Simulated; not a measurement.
# Timings for CH7BFGeN: PBE, CCSD(T) and more

CH7BFGeN (SMILES N[B]([GeH3])CF) has 12 atoms, and is taken here as neutral and with spin multiplicity 1. A run at the CCSD(T)/def2-TZVPP level (270 basis functions) took 7.4 min, on 4 threads of an Arm Neoverse V1. Every run below took under ten minutes.

Neighbour distances include: B–Ge 2.07 Å, C–F 1.39 Å, B–N 1.39 Å, B–C 1.58 Å. Single points, run with an electronic-structure code. Hardware for each run: 4 threads of an Arm Neoverse V1.

| Method | Basis | Energy (hartree) | Correlation energy (hartree) | HOMO–LUMO gap (eV) | Dipole (D) | Wall time | Notes |
| --- | --- | --- | --- | --- | --- | --- | --- |
| PBE-D4 | def2-TZVPP (270 functions) | −2298.31538 | – | 5.24 | 3.89 | 3.2 s | also forces |
| r²SCAN-D4 | def2-TZVPP (270 functions) | −2298.76599 | – | 5.75 | 3.94 | 6.5 s | also forces |
| PBE0-D4 | def2-TZVPP (270 functions) | −2298.38773 | – | 7.41 | – | 4.1 s |  |
| ωB97M-V | def2-TZVPP (270 functions) | −2298.68231 | – | 11.54 | 3.98 | 16 s | also forces |
| ωB97X-V | def2-TZVPP (270 functions) | −2298.63182 | – | 11.91 | – | 11 s |  |
| B2PLYP | def2-TZVPP (270 functions) | −2298.35591 | – | – | – | 8.0 s | 13 frozen orbitals |
| MP2 | def2-QZVPP (527 functions) | −2297.37454 | −1.31780 | – | – | 39 s | 13 frozen orbitals |
| CCSD(T) | def2-TZVPP (270 functions) | −2297.07729 | −1.07244 | – | – | 7.4 min | 13 frozen orbitals |

At the same numerical settings on the same kind of machine, r²SCAN-D4/def2-TZVPP took about 2.1 times as long as PBE-D4/def2-TZVPP, and ωB97M-V/def2-TZVPP about 4.9 times. No ratio to PBE-D4/def2-TZVPP is drawn for the other higher levels, since the runs differ in settings.

The CCSD(T)/def2-TZVPP run was launched with `dft run in.yaml --threads 4 --pin off --events-out ev --progress --plain --max-ram 10444MiB`.

Times are wall-clock times, each measured once on a host shared with other jobs, which makes it rough. The program was a development build of December 2026, and later builds may differ in speed. Unless noted, its times include a search for a lower state from other starts. Results belong to these settings; their convergence is not shown here.
